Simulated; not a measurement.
# What PBE and HSE06 cost for Bi2O3

The system is a crystal of composition Bi2O3. A run at the HSE06 level (10 atoms, 4×4×4 k mesh) finished in 1.8 min, on one NVIDIA H100 GPU and 2 threads of an AMD EPYC 7R13 (Zen 3).

Cell: 10 atoms, space group R-3c, edges of 5.889 Å, angles of 65.5°, 16.15 Å³ per atom. Single points with forces, stress and bands on a path, run with an electronic-structure code. Settings: no spin polarisation.
- PBE (plane waves to 420 eV with PAW; 6×6×6 mesh): 11 s on 2 threads of an AMD EPYC 7R13 (Zen 3); gap 2.27 eV, pressure 4.2 GPa, largest force 0.396 eV/Å
- r²SCAN (plane waves to 500 eV with PAW; 6×6×6 mesh; also fields on a grid): 14 s on 2 threads of an AMD EPYC 7R13 (Zen 3); gap 2.66 eV, pressure 0.0 GPa, largest force 0.001 eV/Å
- HSE06 (plane waves to 420 eV with PAW; 4×4×4 mesh): 1.8 min on one NVIDIA H100 GPU and 2 threads of an AMD EPYC 7R13 (Zen 3); gap 3.43 eV, pressure −1.3 GPa, largest force 0.437 eV/Å
- PBE0 (plane waves to 420 eV with PAW; 4×4×4 mesh; also fields on a grid): 1.8 min on one NVIDIA H100 GPU and 2 threads of an AMD EPYC 7R13 (Zen 3); gap 4.13 eV, pressure −1.4 GPa, largest force 0.432 eV/Å

No ratio to PBE is drawn for r²SCAN, HSE06 or PBE0, since the runs differ in hardware or settings.

Starting cell: 10 atoms, space group R-3c, edges of 6.049 Å, angles of 63.7°, 16.93 Å³ per atom. Relaxation of cell and atoms, computed with an electronic-structure code. Further output: fields on a grid. Settings: plane waves to 500 eV with PAW; a 4×4×4 k mesh; no spin polarisation. r²SCAN took 40 s on 2 threads of an AMD EPYC 7R13 (Zen 3). Result: relaxed volume 16.15 Å³/atom, gap 2.75 eV.

The r²SCAN (relaxation) run was launched with `dft run input.yaml --threads 2 --pin off --max-ram 20275MiB --backend cpu --events-out ev --progress --plain --runs-dir out`.

Each time is the wall time of a single run on a host shared with other jobs, which makes it rough. Other jobs may have used the GPU too. The program was a development build of December 2026, and later builds may differ in speed. Gaps are read on the k mesh, which can miss the band edges. The results hold for the settings shown, and need not be converged.
